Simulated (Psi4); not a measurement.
# What HF and CCSD cost for CHF2O

CHF2O (SMILES [O]C(F)F) has 5 atoms, and is taken here as neutral and with spin multiplicity 4, which need not be its ground state. A run at the CCSD/6-311+G** level (94 basis functions) finished in 2.3 min in Psi4, on 1 thread of an Intel Xeon Platinum 8488C (Sapphire Rapids). Every run below took under five minutes.

Neighbour distances: C–F 1.35 Å, C–O 1.32 Å, C–H 1.11 Å. Single points, run with Psi4 1.11. Settings: unrestricted.
- HF (3-21G, 38 functions; also forces): 1.3 s on 1 thread of an Intel Xeon 6975P-C (Granite Rapids); energy −310.02823 hartree, dipole 2.64 D
- B3LYP (6-31G*, 62 functions; Cartesian functions; also forces): 12 s on 1 thread of an Intel Xeon 6975P-C (Granite Rapids); energy −313.13599 hartree, dipole 2.98 D
- CCSD (6-311+G**, 94 functions; 4 frozen orbitals): 2.3 min on 1 thread of an Intel Xeon Platinum 8488C (Sapphire Rapids); energy −312.61050 hartree, correlation energy −0.70732 hartree

No ratio to HF/3-21G is drawn for B3LYP/6-31G* or CCSD/6-311+G**, since the runs differ in hardware or settings. The T1 diagnostic reaches 0.062, so coupled cluster is less dependable here than usual.

The CCSD/6-311+G** run was launched with `psi4 calc.inp calc.out -n 1`.

Each time is the wall time of a single run on a shared host, where other jobs can slow it. The results hold for the settings shown, and need not be converged.
